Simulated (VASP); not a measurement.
# Al3N at 2 levels of theory: results, times and hardware

The system is a slab of composition Al3N. A run at the r²SCAN level (4 atoms, 9×9×1 k mesh) needed 1.7 min in VASP, with 1 MPI rank on an Intel Xeon 6975P-C (Granite Rapids). Every run below took under five minutes.

Cell: 4 atoms, edges of 2.839, 2.839 and 19.641 Å, angles of 90°. Single point with forces and stress, run with VASP 6.6.1. Settings: plane waves to 520 eV with PAW (Al, N); a 9×9×1 k mesh; no spin polarisation. PBEsol took 66 s with 1 MPI rank on an Intel Xeon Platinum 8488C (Sapphire Rapids). Result: no gap, largest force 0.093 eV/Å.

Another structure of this composition: 4 atoms, edges of 2.823, 2.823 and 19.601 Å, angles of 90°. Single point with forces, stress and fields on a grid, run with VASP 6.6.1. Settings: plane waves to 520 eV with PAW (Al, N); a 9×9×1 k mesh; no spin polarisation. r²SCAN took 1.7 min with 1 MPI rank on an Intel Xeon 6975P-C (Granite Rapids). Result: no gap, largest force 0.196 eV/Å.

The time of r²SCAN includes a first step with PBE, which took 17 s.

Each step of the r²SCAN run was launched with `mpirun -np 1 vasp_std > vasp.out`.

Times are wall-clock times, each measured once on a shared host, where other jobs can slow it. Results belong to these settings; their convergence is not shown here.
